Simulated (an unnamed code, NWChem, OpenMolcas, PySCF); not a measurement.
Timings for C2H6Cd: PBE, CCSD(T) and more

C2H6Cd has 9 atoms, and is taken here as neutral and with spin multiplicity 1. A run at the CCSD(T)/def2-TZVPP level (202 basis functions) needed 93 s in the unnamed code, on 4 threads of an Arm Neoverse V1, building on an earlier run.

Neighbour distances: Cd–C 2.11 Å, C–H 1.09 Å. Single points, run with the unnamed code. Settings: no search from other starts; core potential. Each run used 4 threads of an Arm Neoverse V1.

Method      Basis                       Energy (hartree)  Correlation energy (hartree)  HOMO–LUMO gap (eV)  Wall time  Notes
PBE-D4      def2-TZVP (138 functions)   −247.48793        –                             5.09                0.95 s     started from an earlier run
revPBE-D4   def2-TZVP (138 functions)   −247.64216        –                             5.10                0.95 s     started from an earlier run
B97M-V      def2-TZVP (138 functions)   −247.59088        –                             5.28                4.4 s      started from an earlier run
r²SCAN-D4   def2-TZVP (138 functions)   −247.60391        –                             5.61                1.9 s      started from an earlier run
HF          def2-TZVP (138 functions)   −246.08839        –                             –                   0.80 s     also forces
LC-ωPBE     def2-TZVP (138 functions)   −247.57236        –                             11.28               1.1 s      started from an earlier run
r²SCANh-D4  def2-TZVP (138 functions)   −247.58553        –                             6.24                2.0 s      started from an earlier run
ωB97M-V     def2-TZVP (138 functions)   −247.47562        –                             10.25               4.2 s      started from an earlier run
B2PLYP      def2-TZVP (138 functions)   −247.36799        –                             –                   2.0 s      2 frozen orbitals; started from an earlier run
MP2         def2-TZVP (138 functions)   −246.96744        −0.87905                      –                   0.80 s     2 frozen orbitals; started from an earlier run
RPA@PBE     def2-TZVP (138 functions)   −247.33823        −1.28810                      –                   2.1 s      2 frozen orbitals; started from an earlier run
CCSD(T)     def2-TZVPP (202 functions)  −247.22104        −1.12951                      –                   93 s       2 frozen orbitals; started from an earlier run

No ratio to PBE-D4/def2-TZVP is drawn for the higher levels, because of different settings or a start from an earlier run.

Neighbour distances: Cd–C 2.11 Å, C–H 1.09 Å. Single points, run with PySCF 2.14.0. Settings: def2-SVP (89 functions); core potential.

Method   Energy (hartree)  Correlation energy (hartree)  HOMO–LUMO gap (eV)  Hardware                         Notes
PBE      −247.34853        –                             5.06                1 thread, Arm Neoverse V2
r²SCAN   −247.46974        –                             5.62                1 thread, Arm Neoverse V2
HF       −245.96421        –                             11.53               1 thread, Intel Xeon at 2.7 GHz  also forces
B3LYP    −247.52860        –                             6.30                1 thread, Arm Neoverse V2
B2PLYP   −247.17787        –                             –                   1 thread, Intel Xeon at 2.7 GHz  2 frozen orbitals
CCSD(T)  −246.68690        −0.72270                      –                   1 thread, Arm Neoverse V2        2 frozen orbitals

The geometry is the same as just above. Single points, run with OpenMolcas 26.06. Settings: def2-SVP (89 functions); core potential. Hardware for each run: 1 thread of an Arm Neoverse V1.

Method  Energy (hartree)  Correlation energy (hartree)  HOMO–LUMO gap (eV)  Notes
PBE     −247.34853        –                             5.06                also forces
r²SCAN  −247.46980        –                             5.62                also forces
HF      −245.96421        –                             11.53               also forces
B3LYP   −247.52859        –                             6.30                also forces
B2PLYP  −247.17787        –                             –                   2 frozen orbitals
MP2     −246.65168        −0.68747                      –                   2 frozen orbitals

The geometry is the same as just above. Single points, run with NWChem 7.3.0. Settings: def2-SVP (89 functions); core potential. Each run used 1 thread of an Intel Xeon Platinum 8488C (Sapphire Rapids).

Method   Energy (hartree)  Correlation energy (hartree)  HOMO–LUMO gap (eV)  Notes
HF       −245.96421        –                             11.53               also forces
PBE0     −247.35908        –                             6.83                also forces
MP2      −246.65168        −0.68747                      –                   2 frozen orbitals; also forces
CCSD(T)  −246.68690        −0.72270                      –                   2 frozen orbitals

No ratio to HF is drawn for PBE0, MP2 or CCSD(T), since the runs differ in settings. MP2 gives 95 % of the correlation energy of CCSD(T).

The CCSD(T)/def2-TZVPP run was launched with:
    dft run in.yaml --threads 4 --pin off --events-out ev --progress --plain --max-ram 3916MiB

Times are wall-clock times, each measured once on a host shared with other jobs, which makes it rough. The unnamed code was a development build of December 2026, and later builds may differ in speed. The results hold for the settings shown, and need not be converged.
